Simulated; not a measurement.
# Timings for C2H3BrO: LDA, CCSD(T) and more

C2H3BrO (SMILES O=CCBr) has 7 atoms, and is taken here as neutral and with spin multiplicity 1. A run at the CCSD(T)/def2-TZVPP level (183 basis functions) took 50 s, on 2 threads of an Intel Xeon Platinum 8488C (Sapphire Rapids). Every run below took under a minute.

Neighbour distances: C–Br 1.94 Å, C–O 1.20 Å, C–C 1.50 Å, C–H 1.09 to 1.11 Å. Single points, computed with an electronic-structure code. Hardware for each run: 2 threads of an Intel Xeon Platinum 8488C (Sapphire Rapids).

| Method | Basis | Energy (hartree) | Correlation energy (hartree) | HOMO–LUMO gap (eV) | Dipole (D) | Wall time | Notes |
| --- | --- | --- | --- | --- | --- | --- | --- |
| LDA | def2-TZVPP (183 functions) | −2722.62211 | – | 3.50 | – | 0.90 s |  |
| BLYP-D4 | def2-TZVPP (183 functions) | −2727.43744 | – | 3.69 | – | 1.4 s |  |
| B97M-V | def2-TZVPP (183 functions) | −2726.95895 | – | 4.46 | – | 6.0 s |  |
| r²SCAN-D4 | def2-TZVPP (183 functions) | −2727.34468 | – | 4.16 | 1.91 | 2.6 s | also forces |
| HSE06-D4 | def2-TZVPP (183 functions) | −2726.97099 | – | 5.53 | – | 2.3 s |  |
| LC-ωPBE | def2-TZVPP (183 functions) | −2726.98877 | – | 11.54 | – | 2.4 s |  |
| PBE0-D4 | def2-TZVPP (183 functions) | −2726.97454 | – | 6.33 | – | 2.5 s |  |
| B2PLYP | def2-TZVPP (183 functions) | −2726.94311 | – | – | – | 4.5 s | 12 frozen orbitals |
| MP2 | def2-QZVPP (350 functions) | −2726.05491 | −1.18792 | – | – | 16 s | 12 frozen orbitals |
| RPA@PBE | def2-TZVPP (183 functions) | −2726.04842 | −1.28683 | – | – | 3.7 s | 12 frozen orbitals |
| CCSD(T) | def2-TZVPP (183 functions) | −2725.69502 | −0.88436 | – | – | 50 s | 12 frozen orbitals |

At the same numerical settings on the same kind of machine, B2PLYP/def2-TZVPP took about 3.3 times as long as BLYP-D4/def2-TZVPP, RPA@PBE/def2-TZVPP about 2.8 times and CCSD(T)/def2-TZVPP about 37 times. No ratio to BLYP-D4/def2-TZVPP is drawn for r²SCAN-D4/def2-TZVPP or MP2/def2-QZVPP, since the runs differ in settings.

The CCSD(T)/def2-TZVPP run was launched with `dft run in.yaml --threads 2 --pin off --events-out ev --progress --plain --max-ram 4352MiB`.

Times are wall-clock times, each measured once on a host shared with other jobs, which makes it rough. The program was a development build of December 2026, and later builds may differ in speed. Unless noted, its times include a search for a lower state from other starts. The results hold for the settings shown, and need not be converged.
